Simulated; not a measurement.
# How long does r²SCAN take for TeBr2?

The system is a crystal of composition TeBr2. A run at the r²SCAN level (3 atoms, 10×10×10 k mesh) took 67 s, on 1 thread of an Arm Neoverse V1. Every run below took under five minutes.

Cell: 3 atoms, space group Fmmm, edges of 8.815, 7.983 and 4.668 Å, angles of 84°, 64.2° and 31.8°, 43.13 Å³ per atom. Single points with forces and stress, run with an electronic-structure code. Settings: a 10×10×10 k mesh; no spin polarisation. Each one ran with 1 thread of an Arm Neoverse V1.

| Method | Basis | Gap (eV) | Pressure (GPa) | Largest force (eV/Å) | Wall time | Notes |
| --- | --- | --- | --- | --- | --- | --- |
| PBE | PAW, 420 eV | none | 0.0 | 0.002 | 90 s | also bands on a path, DOS, Bader charges, populations and fields on a grid |
| r²SCAN | PAW, 500 eV | 0.27 | −0.7 | 0.079 | 67 s |  |

No ratio is drawn from the two times, since the runs differ in settings.

The r²SCAN run was launched with `dft run input.yaml --threads 1 --pin off --max-ram 2560MiB --backend cpu --events-out ev --progress --plain --runs-dir out`.

Each time is the wall time of a single run on a host shared with other jobs, which makes it rough. The program was a development build of December 2026, and later builds may differ in speed. Gaps are read on the k mesh, which can miss the band edges. The results hold for the settings shown, and need not be converged.
